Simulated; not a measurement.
# Timings for C2H6FNSi: LDA, CCSD(T) and more

C2H6FNSi (SMILES C[SiH]1NC1F) has 11 atoms, and is taken here as neutral and with spin multiplicity 1. A run at the CCSD(T)/def2-TZVPP level (250 basis functions) took 55 s, on 4 threads of an Intel Xeon Platinum 8581C (Emerald Rapids).

Neighbour distances include: Si–N 1.70 Å, Si–C 1.85 to 1.86 Å, C–F 1.39 Å, C–N 1.42 Å. Single points, run with an electronic-structure code. Each one ran with 4 threads of an Intel Xeon Platinum 8581C (Emerald Rapids).

| Method | Basis | Energy (hartree) | Correlation energy (hartree) | HOMO–LUMO gap (eV) | Dipole (D) | Wall time | Notes |
| --- | --- | --- | --- | --- | --- | --- | --- |
| LDA | def2-TZVPP (250 functions) | −521.01578 | – | 5.29 | – | 0.70 s |  |
| BLYP-D4 | def2-TZVPP (250 functions) | −523.94245 | – | 5.31 | – | 1.1 s |  |
| B97M-V | def2-TZVPP (250 functions) | −523.87864 | – | 5.83 | – | 3.3 s |  |
| r²SCAN-D4 | def2-TZVPP (250 functions) | −523.85246 | – | 5.89 | 3.33 | 2.0 s | also forces |
| HF | def2-SVP (104 functions) | −521.73942 | – | – | 3.75 | 0.45 s | also forces |
| HSE06-D4 | def2-TZVPP (250 functions) | −523.60789 | – | 6.71 | – | 1.6 s |  |
| PBE0-D4 | def2-TZVPP (250 functions) | −523.62644 | – | 7.49 | – | 1.4 s |  |
| r²SCAN0-D4 | def2-TZVPP (250 functions) | −523.81950 | – | 7.85 | – | 2.0 s |  |
| PBE-QIDH | def2-TZVPP (250 functions) | −523.50116 | – | – | – | 2.7 s | 9 frozen orbitals |
| MP2 | def2-QZVPP (478 functions) | −523.13379 | −0.98679 | – | – | 12 s | 9 frozen orbitals |
| RPA@PBE | def2-TZVPP (250 functions) | −523.54805 | −1.48200 | – | – | 2.6 s | 9 frozen orbitals |
| CCSD(T) | def2-TZVPP (250 functions) | −523.11603 | −0.98908 | – | – | 55 s | 9 frozen orbitals |

At the same numerical settings on the same kind of machine, PBE-QIDH/def2-TZVPP took about 2.6 times as long as BLYP-D4/def2-TZVPP, RPA@PBE/def2-TZVPP about 2.5 times and CCSD(T)/def2-TZVPP about 52 times. No ratio to BLYP-D4/def2-TZVPP is drawn for r²SCAN-D4/def2-TZVPP or MP2/def2-QZVPP, since the runs differ in settings.

The CCSD(T)/def2-TZVPP run was launched with `dft run in.yaml --threads 4 --pin off --events-out ev --progress --plain --max-ram 10444MiB`.

Times are wall-clock times, each measured once on a host shared with other jobs, which makes it rough. The program was a development build of December 2026, and later builds may differ in speed. Unless noted, its times include a search for a lower state from other starts. The results hold for the settings shown, and need not be converged.
